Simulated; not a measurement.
# C2H7CuSi: results and run times by method

C2H7CuSi has 11 atoms, and is taken here as neutral and with spin multiplicity 3, which need not be its ground state. A run at the PBE0-D4/def2-TZVP level (186 basis functions) took 8.0 s, on 4 threads of an Arm Neoverse V1.

Neighbour distances include: Cu–Si 2.31 Å, Cu–C 2.13 Å, C–C 1.36 Å, Si–H 1.51 Å. Single points, computed with an electronic-structure code. Settings: def2-TZVP (186 functions); unrestricted; no search from other starts. Each run used 4 threads of an Arm Neoverse V1.

| Method | Energy (hartree) | Wall time | Notes |
| --- | --- | --- | --- |
| PBE-D4 | −2009.85628 | 3.5 s | started from an earlier run |
| r²SCAN-D4 | −2010.27092 | 9.5 s | started from an earlier run |
| PBE0-D4 | −2009.88531 | 8.0 s |  |

No ratio to PBE-D4 is drawn for r²SCAN-D4 or PBE0-D4, because of different settings or a start from an earlier run.

The PBE0-D4 run was launched with `dft run in.yaml --threads 4 --pin off --events-out ev --progress --plain --max-ram 3916MiB`.

Times are wall-clock times, each measured once on a shared host, where other jobs can slow it. The times of the program are those of a development build of December 2026. The results hold for the settings shown, and need not be converged.
